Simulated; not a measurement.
# Ge32H18S at 3 levels of theory: results, times and hardware

The system is a slab of composition Ge32H18S. A run at the HSE06-D3(BJ) level (51 atoms, 1×1×1 k mesh) took 7.8 s, on one NVIDIA H100 GPU and 4 threads of an AMD EPYC 7R13 (Zen 3). Every run below took under a minute.

Cell: 51 atoms, edges of 11.316, 11.316 and 20.913 Å, angles of 90°. Single points, computed with an electronic-structure code. Settings: a 1×1×1 k mesh; no spin polarisation. Hardware for each run: one NVIDIA H100 GPU and 4 threads of an AMD EPYC 7R13 (Zen 3).

| Method | Basis | Gap (eV) | Largest force (eV/Å) | Wall time | Notes |
| --- | --- | --- | --- | --- | --- |
| PBE-D3(BJ) | PAW, 420 eV | 0.63 | 0.622 | 2.4 s | also forces |
| r²SCAN+rVV10 | PAW, 500 eV | 0.76 | 0.680 | 16 s | also forces |
| HSE06-D3(BJ) | PAW, 420 eV | 1.16 | – | 7.8 s |  |

No ratio to PBE-D3(BJ) is drawn for r²SCAN+rVV10 or HSE06-D3(BJ), since the runs differ in settings. From PBE-D3(BJ) to HSE06-D3(BJ) the gap goes from 0.63 to 1.16 eV. The forces show that the atoms are well away from equilibrium.

Each time is the wall time of a single run on a host shared with other jobs, which makes it rough. Other jobs may have used the GPU too. The times of the program are those of a development build of December 2026. Gaps lie between the cell's highest filled and lowest empty level on the k mesh. The results hold for the settings shown, and need not be converged.
